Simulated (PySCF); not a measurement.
# C6H7ClOSi: results and run times by method

C6H7ClOSi (SMILES [SiH3]Oc1ccc(Cl)cc1) has 16 atoms, and is taken here as neutral and with spin multiplicity 1. An NMR calculation at the PBE0/pcSseg-1 level (202 basis functions) finished in 87 s in PySCF, on 1 thread of an Intel Xeon at 2.5 GHz. Every run below took under five minutes.

Neighbour distances include: C–Cl 1.73 Å, Si–O 1.68 Å, C–O 1.35 Å, C–C 1.39 to 1.40 Å. TDDFT calculation with polarisability, computed with PySCF 2.14.0 (with in-house routines). Settings: def2-SVPD (250 functions); density fitting; continuum solvent, tetrahydrofuran. CAM-B3LYP (6 singlets) took 2.4 min on 1 thread of an Intel Xeon at 2.5 GHz. Result: lowest singlet excitation 5.02 eV, HOMO–LUMO gap 8.26 eV.

The geometry is the same as above. NMR calculation, computed with PySCF 2.14.0 (with in-house routines). Settings: pcSseg-1 (202 functions); density fitting; continuum solvent, tetrahydrofuran. PBE0 took 87 s on 1 thread of an Intel Xeon at 2.5 GHz. Result: mean C shielding 48.5 ppm, mean H shielding 24.91 ppm, HOMO–LUMO gap 6.06 eV.

Times are wall-clock times, each measured once on a host shared with other jobs, which makes it rough. Results belong to these settings; their convergence is not shown here.
